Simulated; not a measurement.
What PBE and CCSDT(Q) cost for GePHF

GePHF has 4 atoms, and is taken here with a charge of +1 and with spin multiplicity 5, which need not be its ground state. A run at the CCSDT(Q)/cc-pVDZ level (64 basis functions) needed 21 s, on one NVIDIA H100 GPU and 2 threads of an AMD EPYC 7R13 (Zen 3). Every run below took under a minute.

Neighbour distances: Ge–P 2.42 Å, Ge–F 1.76 Å, P–H 1.43 Å. Single points, run with an electronic-structure code. Settings: cc-pVDZ (64 functions); unrestricted.

Method    Energy (hartree)  Correlation energy (hartree)  Wall time  Hardware                                            Notes
PBE       −2517.73161       –                             2.7 s      1 thread, AMD EPYC 7R13 (Zen 3)
B97M-V    −2517.77522       –                             9.6 s      1 thread, AMD EPYC 7R13 (Zen 3)
r²SCAN    −2518.22110       –                             7.0 s      1 thread, AMD EPYC 7R13 (Zen 3)
HF        −2515.69868       –                             3.4 s      1 thread, AMD EPYC 7R13 (Zen 3)
B3LYP     −2518.35105       –                             3.3 s      1 thread, AMD EPYC 7R13 (Zen 3)
PBE0      −2517.80876       –                             3.4 s      1 thread, AMD EPYC 7R13 (Zen 3)
ωB97M-V   −2518.12595       –                             11 s       1 thread, AMD EPYC 7R13 (Zen 3)
B2PLYP    −2517.67449       –                             6.0 s      1 thread, AMD EPYC 7R13 (Zen 3)                     20 frozen orbitals
RPA@PBE   −2516.19682       −0.55903                      3.9 s      1 thread, AMD EPYC 7R13 (Zen 3)                     20 frozen orbitals
CCSD(T)   −2516.05049       −0.35180                      21 s       1 thread, AMD EPYC 7R13 (Zen 3)                     20 frozen orbitals
CCSDT(Q)  −2516.05309       −0.35440                      21 s       1 × NVIDIA H100 + 2 threads, AMD EPYC 7R13 (Zen 3)  20 frozen orbitals

No ratio to PBE is drawn for the higher levels, because of different hardware or searches for a lower state. CCSDT(Q) lies 2.60 millihartree below CCSD(T).

The CCSDT(Q) run was launched with:
    dft run in.yaml --threads 2 --pin off --events-out ev --progress --plain --max-ram 15360MiB --backend cuda --devices 0, --max-vram 18GiB

Times are wall-clock times, each measured once on a shared host, where other jobs can slow it. Other jobs may have used the GPU too. The times of the program are those of a development build of December 2026. Unless noted, its times include a search for a lower state from other starts. Results belong to these settings; their convergence is not shown here.
